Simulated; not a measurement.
# What HF and r²SCAN cost for ZrHSeCl3

ZrHSeCl3 has 6 atoms, and is taken here as neutral and with spin multiplicity 1. A run at the r²SCAN-D4/def2-SVP level (122 basis functions) took 1.9 s, on 2 threads of an Intel Xeon 6975P-C (Granite Rapids). Every run below took under ten seconds.

Neighbour distances: Zr–Se 2.41 Å, Zr–Cl 2.27 to 2.64 Å, Cl–H 1.28 Å. Single points, run with an electronic-structure code. Each one ran with 2 threads of an Intel Xeon 6975P-C (Granite Rapids).

| Method | Basis | Energy (hartree) | HOMO–LUMO gap (eV) | Wall time | Notes |
| --- | --- | --- | --- | --- | --- |
| r²SCAN-D4 | def2-SVP (122 functions) | −3829.22492 | 2.59 | 1.9 s | no search from other starts; core potential |
| HF | STO-3G (73 functions) | −7241.38316 | – | 0.68 s |  |

No ratio is drawn from the two times, since the runs differ in settings.

The r²SCAN-D4/def2-SVP run was launched with `dft run input.yaml --threads 2 --pin off --max-ram 5220MiB --events-out events.jsonl --progress --plain --runs-dir runs`.

Times are wall-clock times, each measured once on a shared host, where other jobs can slow it. The program was a development build of December 2026, and later builds may differ in speed. Unless noted, its times include a search for a lower state from other starts. Results belong to these settings; their convergence is not shown here.
